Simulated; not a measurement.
# InAl15O23 at 2 levels of theory: results, times and hardware

The system is a supercell of composition InAl15O23. A run at the PBE0 level (39 atoms, 1×1×1 k mesh) finished in 7.5 s, on 8 threads of an Intel Xeon Platinum 8488C (Sapphire Rapids). Every run below took under ten seconds.

Cell: 39 atoms, edges of 5.181, 10.361 and 10.361 Å, angles of 55.3°, 8.98 Å³ per atom. Single point with forces, computed with an electronic-structure code. Settings: plane waves to 420 eV with PAW (an earlier set); a 1×1×1 k mesh; no spin polarisation. PBE0 took 7.5 s on 8 threads of an Intel Xeon Platinum 8488C (Sapphire Rapids). Result: gap 6.57 eV, largest force 0.214 eV/Å.

At one k point in this cell, the results of PBE0 may be off.

Starting cell: 39 atoms, edges of 5.181, 10.361 and 10.361 Å, angles of 55.3°, 8.98 Å³ per atom. Its atoms' positions may differ from those above. Relaxation of the atoms, computed with an electronic-structure code. Settings: plane waves to 420 eV with PAW (an earlier set); a 1×1×1 k mesh; no spin polarisation. PBE took 7.1 s on 8 threads of an Intel Xeon Platinum 8488C (Sapphire Rapids). Result: gap 4.95 eV.

The PBE0 run was launched with `dft run input.yaml --threads 8 --pin off --max-ram 18841MiB --backend cpu --events-out ev --progress --plain --runs-dir out`.

Each time is the wall time of a single run on a host shared with other jobs, which makes it rough. The program was a development build of December 2026, and later builds may differ in speed. Gaps lie between the cell's highest filled and lowest empty level on the k mesh. The 1×1×1 mesh is coarse, and a denser one would cost more. The results hold for the settings shown, and need not be converged.
